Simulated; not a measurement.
# HfSi2P4 at 2 levels of theory: results, times and hardware

The system is a slab of composition HfSi2P4. A run at the r²SCAN level (7 atoms, 12×12×1 k mesh) took 21 s, on 4 threads of an Arm Neoverse V1. Every run below took under five minutes.

Cell: 7 atoms, edges of 3.616, 3.616 and 42.647 Å, angles of 90°, 90° and 120°. Single points with forces, stress and bands on a path, run with an electronic-structure code. Settings: a 12×12×1 k mesh; no spin polarisation. Each run used 4 threads of an Arm Neoverse V1.

| Method | Basis | Gap (eV) | Largest force (eV/Å) | Wall time |
| --- | --- | --- | --- | --- |
| PBE | PAW, 420 eV | none | 0.213 | 12 s |
| r²SCAN | PAW, 500 eV | none | 0.001 | 21 s |

No ratio is drawn from the two times, since the runs differ in settings.

Another structure of this composition, at the start: 7 atoms, edges of 3.618, 3.618 and 41.109 Å, angles of 90°, 90° and 120°. Relaxation of the atoms and part of the cell, computed with an electronic-structure code. Settings: plane waves to 500 eV with PAW; a 12×12×1 k mesh; no spin polarisation. r²SCAN took 77 s on 4 threads of an Arm Neoverse V1. Result: no gap.

The r²SCAN (single point) run was launched with `dft run input.yaml --threads 4 --pin off --max-ram 5529MiB --backend cpu --events-out ev --progress --plain --runs-dir out`.

Times are wall-clock times, each measured once on a shared host, where other jobs can slow it. The program was a development build of December 2026, and later builds may differ in speed. Results belong to these settings; their convergence is not shown here.
